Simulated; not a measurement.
# Timings for C3H7FN2: PBE, CCSD(T) and more

C3H7FN2 (SMILES CC(=N)C(N)F) has 13 atoms, and is taken here as neutral and with spin multiplicity 1. A run at the CCSD(T)/def2-TZVPP level (284 basis functions) finished in 6.7 min, on 4 threads of an Arm Neoverse V1. Every run below took under ten minutes.

Neighbour distances include: C–F 1.41 Å, C–N 1.26 to 1.40 Å, C–C 1.49 to 1.52 Å, N–H 1.01 to 1.02 Å. Single points, run with an electronic-structure code. Hardware for each run: 4 threads of an Arm Neoverse V1.

| Method | Basis | Energy (hartree) | Correlation energy (hartree) | HOMO–LUMO gap (eV) | Dipole (D) | Wall time | Notes |
| --- | --- | --- | --- | --- | --- | --- | --- |
| PBE-D4 | def2-TZVPP (284 functions) | −327.63329 | – | 4.59 | 2.21 | 3.2 s | also forces |
| r²SCAN-D4 | def2-TZVPP (284 functions) | −327.83514 | – | 5.15 | 2.22 | 6.0 s | also forces |
| PBE0-D4 | def2-TZVPP (284 functions) | −327.64951 | – | 7.26 | – | 3.5 s |  |
| ωB97M-V | def2-TZVPP (284 functions) | −327.88641 | – | 11.77 | 2.25 | 14 s | also forces |
| ωB97X-V | def2-TZVPP (284 functions) | −327.90576 | – | 12.04 | – | 9.0 s |  |
| B2PLYP | def2-TZVPP (284 functions) | −327.75934 | – | – | – | 7.5 s | 6 frozen orbitals |
| MP2 | def2-QZVPP (552 functions) | −327.40588 | −1.25053 | – | – | 35 s | 6 frozen orbitals |
| CCSD(T) | def2-TZVPP (284 functions) | −327.38853 | −1.24776 | – | – | 6.7 min | 6 frozen orbitals |

On like hardware and at like settings, r²SCAN-D4/def2-TZVPP took about 1.9 times as long as PBE-D4/def2-TZVPP, and ωB97M-V/def2-TZVPP about 4.4 times. No ratio to PBE-D4/def2-TZVPP is drawn for the other higher levels, since the runs differ in settings.

The CCSD(T)/def2-TZVPP run was launched with `dft run in.yaml --threads 4 --pin off --events-out ev --progress --plain --max-ram 10444MiB`.

Times are wall-clock times, each measured once on a host shared with other jobs, which makes it rough. The program was a development build of December 2026, and later builds may differ in speed. Unless noted, its times include a search for a lower state from other starts. Results belong to these settings; their convergence is not shown here.
